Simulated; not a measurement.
# ScSi2NH8O2: results and run times by method

ScSi2NH8O2 (SMILES [NH2][Sc]([O][SiH3])[O][SiH3]) has 14 atoms, and is taken here as neutral and with spin multiplicity 1. A run at the CCSD(T)/def2-TZVPP level (353 basis functions) needed 23 s, on one NVIDIA H100 GPU and 2 threads of an AMD EPYC 7R13 (Zen 3).

Neighbour distances include: Sc–O 1.90 Å, Sc–N 1.97 Å, Si–O 1.63 Å, Si–H 1.49 Å. Single points, run with an electronic-structure code. Each one ran with one NVIDIA H100 GPU and 2 threads of an AMD EPYC 7R13 (Zen 3).

| Method | Basis | Energy (hartree) | Correlation energy (hartree) | HOMO–LUMO gap (eV) | Dipole (D) | Wall time | Notes |
| --- | --- | --- | --- | --- | --- | --- | --- |
| BLYP-D4 | def2-TZVPP (353 functions) | −1550.06123 | – | 3.22 | – | 5.5 s |  |
| revPBE-D4 | def2-TZVPP (353 functions) | −1549.80011 | – | 3.42 | – | 6.5 s |  |
| B97M-V | def2-TZVPP (353 functions) | −1549.67414 | – | 3.75 | – | 10 s |  |
| r²SCAN-D4 | def2-TZVPP (353 functions) | −1549.88408 | – | 3.94 | 1.68 | 12 s | also forces |
| CAM-B3LYP-D4 | def2-TZVPP (353 functions) | −1550.05767 | – | 7.79 | – | 7.0 s |  |
| HSE06-D4 | def2-TZVPP (353 functions) | −1549.37671 | – | 4.79 | – | 6.5 s |  |
| PBE0-D4 | def2-TZVPP (353 functions) | −1549.40907 | – | 5.56 | – | 6.5 s |  |
| B2PLYP | def2-TZVPP (353 functions) | −1549.53496 | – | – | – | 7.5 s | 18 frozen orbitals |
| MP2 | def2-QZVPP (644 functions) | −1548.25948 | −1.35510 | – | – | 10 s | 18 frozen orbitals |
| RPA@PBE | def2-TZVPP (353 functions) | −1548.78241 | −2.04099 | – | – | 12 s | 18 frozen orbitals |
| CCSD(T) | def2-TZVPP (353 functions) | −1548.20466 | −1.34331 | – | – | 23 s | 18 frozen orbitals |

No ratio to BLYP-D4/def2-TZVPP is drawn for the higher levels, because of different settings or a GPU on a shared host.

The CCSD(T)/def2-TZVPP run was launched with `dft run in.yaml --threads 2 --pin off --events-out ev --progress --plain --max-ram 32768MiB --backend cuda --devices 0, --max-vram 18GiB`.

Each time is the wall time of a single run on a shared host, where other jobs can slow it. Other jobs may have used the GPU too. The program was a development build of December 2026, and later builds may differ in speed. Unless noted, its times include a search for a lower state from other starts. Results belong to these settings; their convergence is not shown here.
